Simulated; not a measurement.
# C11H11NO3W: results and run times by method

C11H11NO3W has 27 atoms, and is taken here as neutral and with spin multiplicity 1. A run at the CCSD(T)/def2-SVP level (297 basis functions) took 27 s, on one NVIDIA H100 GPU and 2 threads of an AMD EPYC 7R13 (Zen 3), building on an earlier run. Every run below took under a minute.

Neighbour distances include: W–C 1.98 to 2.50 Å, C–O 1.17 to 1.18 Å, C–N 1.37 to 1.46 Å, C–C 1.42 to 1.45 Å. Single points, run with an electronic-structure code. Settings: core potential. Hardware for each run: one NVIDIA H100 GPU and 2 threads of an AMD EPYC 7R13 (Zen 3).

| Method | Basis | Energy (hartree) | Correlation energy (hartree) | HOMO–LUMO gap (eV) | Dipole (D) | Wall time | Notes |
| --- | --- | --- | --- | --- | --- | --- | --- |
| PBE-D4 | def2-TZVP (571 functions) | −772.94623 | – | 2.59 | – | 4.9 s | no search from other starts; density fitting; started from an earlier run |
| r²SCAN-D4 | def2-TZVP (571 functions) | −773.36654 | – | 2.80 | 7.82 | 7.0 s | no search from other starts; density fitting; started from an earlier run; also forces |
| HF | def2-SVP (297 functions) | −767.84637 | – | – | – | 3.8 s |  |
| B3LYP-D4 | def2-TZVP (571 functions) | −773.75668 | – | 3.83 | – | 4.5 s | no search from other starts; density fitting; started from an earlier run |
| PBE0-D4 | def2-TZVP (571 functions) | −772.89598 | – | 4.18 | – | 3.9 s | no search from other starts; density fitting; started from an earlier run |
| PBE-QIDH | def2-TZVP (571 functions) | −772.63723 | – | – | – | 14 s | 15 frozen orbitals; no search from other starts; density fitting; started from an earlier run; also forces |
| MP2 | def2-TZVP (571 functions) | −771.81614 | −3.14547 | – | – | 8.0 s | 15 frozen orbitals; no search from other starts; started from an earlier run |
| RPA@PBE | def2-TZVP (571 functions) | −773.15202 | −4.67020 | – | – | 13 s | 15 frozen orbitals; no search from other starts; started from an earlier run |
| CCSD(T) | def2-SVP (297 functions) | −770.56667 | −2.72026 | – | – | 27 s | 15 frozen orbitals; no search from other starts; started from an earlier run |

No ratio to PBE-D4/def2-TZVP is drawn for the higher levels, because of different settings or a start from an earlier run.

The CCSD(T)/def2-SVP run was launched with `dft run in.yaml --threads 2 --pin off --events-out ev --progress --plain --max-ram 22528MiB --backend cuda --devices 0, --max-vram 18GiB`.

Each time is the wall time of a single run on a host shared with other jobs, which makes it rough. Other jobs may have used the GPU too. The times of the program are those of a development build of December 2026. Unless noted, its times include a search for a lower state from other starts. Results belong to these settings; their convergence is not shown here.
